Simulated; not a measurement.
# Timings for Na31InF32: PBEsol and HSE06

The system is a supercell of composition Na31InF32. A run at the HSE06 level (64 atoms, 1×1×1 shifted k mesh) finished in 11 s, on one NVIDIA GB200 GPU and 8 threads of an Arm Neoverse V2. Every run below took under a minute.

Cell: 64 atoms, edges of 9.260 Å, angles of 90°, 12.41 Å³ per atom. Single point with forces, populations and analysis of states, run with an electronic-structure code. Settings: plane waves to 420 eV with PAW; a 1×1×1 shifted k mesh; no spin polarisation; symmetry off. HSE06 took 11 s on one NVIDIA GB200 GPU and 8 threads of an Arm Neoverse V2. Result: gap 4.71 eV, largest force 0.122 eV/Å.

Starting cell: 64 atoms, edges of 9.260 Å, angles of 90°, 12.41 Å³ per atom. Its atoms' positions may differ from those above. Relaxation of the atoms, computed with an electronic-structure code. Further output: populations. Settings: plane waves to 420 eV with PAW; a 1×1×1 shifted k mesh; no spin polarisation; symmetry off. PBEsol took 3.5 s on one NVIDIA GB200 GPU and 8 threads of an Arm Neoverse V2. Result: gap 3.56 eV.

The HSE06 run was launched with `dft run in.yaml --threads 8 --pin off --max-ram 118750MiB --runs-dir r --events-out ev --progress --plain --backend cuda --devices 0, --max-vram 170GiB`.

Each time is the wall time of a single run on a host shared with other jobs, which makes it rough. Other jobs may have used the GPU too. The program was a development build of December 2026, and later builds may differ in speed. Gaps lie between the cell's highest filled and lowest empty level on the k mesh. The results hold for the settings shown, and need not be converged.
